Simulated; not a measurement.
C5H6BrFS: results and run times by method

C5H6BrFS (SMILES FC1(Br)CCCC1=S) has 14 atoms, and is taken here as neutral and with spin multiplicity 3, which need not be its ground state. A run at the PBE0/def2-SVPD level (239 basis functions) needed 19 s, on 4 threads of an Arm Neoverse V1. Every run below took under a minute.

Neighbour distances include: C–Br 1.98 Å, C–S 1.61 Å, C–F 1.34 Å, C–C 1.51 to 1.54 Å. Single point, run with an electronic-structure code. Settings: def2-SVPD (239 functions); unrestricted. PBE0 took 19 s on 4 threads of an Arm Neoverse V1. Result: energy −3264.86423 hartree.

Another geometry was used too. Neighbour distances include: C–Br 2.01 Å, C–S 1.61 Å, C–F 1.35 Å, C–C 1.50 to 1.53 Å. Single point, computed with an electronic-structure code. Settings: def2-SVP (164 functions); unrestricted; no search from other starts. r²SCAN-D4 took 6.6 s on 4 threads of an Arm Neoverse V1. Result: energy −3265.41375 hartree.

The PBE0/def2-SVPD run was launched with:
    dft run input.yaml --threads 4 --pin off --max-ram 7830MiB --events-out events.jsonl --progress --plain --runs-dir runs

Times are wall-clock times, each measured once on a host shared with other jobs, which makes it rough. The program was a development build of December 2026, and later builds may differ in speed. Unless noted, its times include a search for a lower state from other starts. The results hold for the settings shown, and need not be converged.
